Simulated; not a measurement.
# LiMgN2H2Br: results and run times by method

LiMgN2H2Br has 7 atoms, and is taken here as neutral and with spin multiplicity 1. A run at the r²SCAN-D4/def2-SVP level (97 basis functions) needed 5.4 s, on 1 thread of an Arm Neoverse V1. Every run below took under ten seconds.

Neighbour distances include: Mg–Br 2.70 Å, Li–Br 2.35 Å, Mg–N 2.10 Å, Li–Mg 3.15 Å. Single points, computed with an electronic-structure code. Hardware for each run: 1 thread of an Arm Neoverse V1.
- r²SCAN-D4 (def2-SVP, 97 functions; no search from other starts): 5.4 s; energy −2891.95549 hartree
- HF (STO-3G, 44 functions): 0.34 s; energy −2857.79904 hartree

No ratio is drawn from the two times, since the runs differ in settings.

The r²SCAN-D4/def2-SVP run was launched with `dft run input.yaml --threads 1 --pin off --max-ram 2610MiB --events-out events.jsonl --progress --plain --runs-dir runs`.

Each time is the wall time of a single run on a shared host, where other jobs can slow it. The times of the program are those of a development build of December 2026. Unless noted, its times include a search for a lower state from other starts. The results hold for the settings shown, and need not be converged.
